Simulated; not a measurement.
# Timings for C10H22: PBE, PBE0 and more

C10H22 has 32 atoms, and is taken here with a charge of −1 and with spin multiplicity 2. A run at the PBE0-D4/def2-TZVP level (442 basis functions) needed 4.3 min, on 4 threads of an Arm Neoverse V1. Every run below took under five minutes.

Neighbour distances: C–C 1.53 Å, C–H 1.11 Å. Single points, computed with an electronic-structure code. Settings: def2-TZVP (442 functions); unrestricted; no search from other starts. Each run used 4 threads of an Arm Neoverse V1.
- PBE-D4 (started from an earlier run): 49 s; energy −393.84392 hartree
- HF (started from an earlier run): 3.5 min; energy −391.49991 hartree
- PBE0-D4: 4.3 min; energy −393.90637 hartree

No ratio to PBE-D4 is drawn for PBE0-D4, since the runs differ in settings. The highest filled level lies above zero in at least one run, where the extra charge is then held only by the finite basis.

The PBE0-D4 run was launched with `dft run in.yaml --threads 4 --pin off --events-out ev --progress --plain --max-ram 9574MiB`.

Each time is the wall time of a single run on a host shared with other jobs, which makes it rough. The times of the program are those of a development build of December 2026. The results hold for the settings shown, and need not be converged.
